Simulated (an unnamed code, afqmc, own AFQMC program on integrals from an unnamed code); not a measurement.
# The cost of calculations on CH3FSTa

CH3FSTa has 7 atoms, and is taken here as neutral and with spin multiplicity 2. A run at the CCSD(T)/def2-QZVPP level (355 basis functions) needed 43 s in the unnamed code, on one NVIDIA H100 GPU and 1 thread of an AMD EPYC 7R13 (Zen 3).

Neighbour distances: Ta–S 2.16 Å, Ta–F 1.88 Å, Ta–C 2.13 Å, C–H 1.10 to 1.12 Å. Single points, run with the unnamed code. Settings: unrestricted; core potential. Each run used one NVIDIA H100 GPU and 1 thread of an AMD EPYC 7R13 (Zen 3).

| Method | Basis | Energy (hartree) | Correlation energy (hartree) | Wall time | Notes |
| --- | --- | --- | --- | --- | --- |
| PBE | def2-TZVP (157 functions) | −594.84550 | – | 7.5 s |  |
| r²SCAN | def2-TZVP (157 functions) | −595.07295 | – | 9.0 s |  |
| B3LYP | def2-TZVP (157 functions) | −595.17076 | – | 6.0 s |  |
| PBE0 | def2-TZVP (157 functions) | −594.83224 | – | 9.5 s |  |
| ωB97M-V | def2-TZVP (157 functions) | −594.96549 | – | 12 s |  |
| B2PLYP | def2-TZVP (157 functions) | −594.72524 | – | 9.0 s | 11 frozen orbitals |
| CCSD(T) | def2-TZVPP (202 functions) | −593.96093 | −0.80911 | 14 s | 11 frozen orbitals |
| CCSD(T) | def2-QZVPP (355 functions) | −594.03433 | −0.86360 | 43 s | 11 frozen orbitals |

No ratio to PBE/def2-TZVP is drawn for the higher levels, because of different settings or searches for a lower state.

The geometry is the same as above. Single point, run with afqmc (an in-house AFQMC program). Settings: def2-SVP (93 functions); unrestricted; 25 correlated electrons; integrals made beforehand. AFQMC/CISD (phaseless, with the CISD trial state; statistical error 0.48 millihartree) result: energy −593.46114 hartree.

The CCSD(T)/def2-QZVPP run was launched with `dft run in.yaml --threads 1 --pin off --events-out ev --progress --plain --max-ram 24576MiB --backend cuda --devices 0, --max-vram 18GiB`.

Each time is the wall time of a single run on a shared host, where other jobs can slow it. Other jobs may have used the GPU too. The times of the unnamed code are those of a development build of December 2026. Unless noted, its times include a search for a lower state from other starts. Results belong to these settings; their convergence is not shown here.
